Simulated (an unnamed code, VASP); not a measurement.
# How long does HSE06 take for ScN?

The system is a crystal of composition ScN. A relaxation of cell and atoms at the HSE06 level (2 atoms, 5×5×5 k mesh) finished in 40 min in VASP, with 1 MPI rank on an Intel Xeon Platinum 8375C (Ice Lake).

Starting cell: 2 atoms, space group Fm-3m, edges of 3.140 Å, angles of 60°, 10.94 Å³ per atom. Relaxations of cell and atoms, computed with VASP 6.6.1. Settings: plane waves to 600 eV with PAW (N, Sc_sv); no spin polarisation.

| Method | k mesh | Relaxed volume (Å³/atom) | Gap (eV) | Wall time | Hardware | Notes |
| --- | --- | --- | --- | --- | --- | --- |
| PBE-D3(BJ) | 14×14×14 | 11.23 | none | 38 s | 1 MPI rank, Intel Xeon 6975P-C (Granite Rapids) |  |
| PBEsol | 14×14×14 | 11.18 | none | 37 s | 1 MPI rank, Intel Xeon 6975P-C (Granite Rapids) |  |
| r²SCAN | 14×14×14 | 11.47 | 0.34 | 4.3 min | 1 MPI rank, Intel Xeon 6975P-C (Granite Rapids) |  |
| HSE06 | 5×5×5 | 11.39 | 1.11 | 40 min | 1 MPI rank, Intel Xeon Platinum 8375C (Ice Lake) | PRECFOCK = Fast |

No ratio to PBE-D3(BJ) is drawn for r²SCAN or HSE06, because of different hardware or settings or possibly different numbers of steps. The cell relaxes to 11.47 Å³ per atom with r²SCAN, against 11.23 with PBE-D3(BJ). The time of HSE06 includes a first step with PBE, which took 8.4 s.

The cell is the same as at the start above. Single point with forces and stress, computed with the unnamed code. Settings: plane waves to 420 eV with PAW; a 6×6×6 k mesh; no spin polarisation; HSE06. Result: gap 0.83 eV, pressure 7.7 GPa.

Each step of the HSE06 (VASP) run was launched with `mpirun -np 1 vasp_std > vasp.out`.

Times are wall-clock times, each measured once on a shared host, where other jobs can slow it. Gaps are read on the k mesh, which can miss the band edges. Results belong to these settings; their convergence is not shown here.
